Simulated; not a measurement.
What PBE and MP2 cost for C8H14CuNO

C8H14CuNO has 25 atoms, and is taken here as neutral and with spin multiplicity 1. A run at the MP2/def2-SVP level (241 basis functions) took 6.5 s, on 4 threads of an Arm Neoverse V2, building on an earlier run.

Neighbour distances include: Cu–O 1.95 Å, Cu–N 1.92 Å, Cu–C 2.00 to 2.01 Å, C–O 1.28 Å. Single points, run with an electronic-structure code. Settings: no search from other starts. Hardware for each run: 4 threads of an Arm Neoverse V2.

Method      Basis                      Energy (hartree)  Correlation energy (hartree)  HOMO–LUMO gap (eV)  Dipole (D)  Wall time  Notes
BLYP-D4     def2-TZVP (439 functions)  −2083.96297       –                             3.33                –           9.0 s      started from an earlier run
PBE-D4      def2-TZVP (439 functions)  −2083.22035       –                             3.33                2.18        11 s       started from an earlier run; also forces
r²SCAN-D4   def2-TZVP (439 functions)  −2083.74854       –                             3.65                –           15 s       started from an earlier run
HF          6-31G (145 functions)      −2078.88951       –                             11.27               –           1.9 s
B3LYP-D4    6-31G (145 functions)      −2083.52554       –                             4.84                –           4.0 s
PBE0-D4     def2-TZVP (439 functions)  −2083.24029       –                             5.26                –           18 s       started from an earlier run
r²SCAN0-D4  def2-TZVP (439 functions)  −2083.62777       –                             5.49                –           25 s       started from an earlier run
MP2         def2-SVP (241 functions)   −2080.60652       −1.82010                      –                   –           6.5 s      19 frozen orbitals; started from an earlier run

At the same numerical settings on the same kind of machine, B3LYP-D4/6-31G took about 2.0 times as long as HF/6-31G. No ratio to HF/6-31G is drawn for PBE0-D4/def2-TZVP, r²SCAN0-D4/def2-TZVP or MP2/def2-SVP, since the runs differ in settings.

The MP2/def2-SVP run was launched with:
    dft run in.yaml --threads 4 --pin off --events-out ev --progress --plain --max-ram 6963MiB

Each time is the wall time of a single run on a host shared with other jobs, which makes it rough. The times of the program are those of a development build of December 2026. Results belong to these settings; their convergence is not shown here.
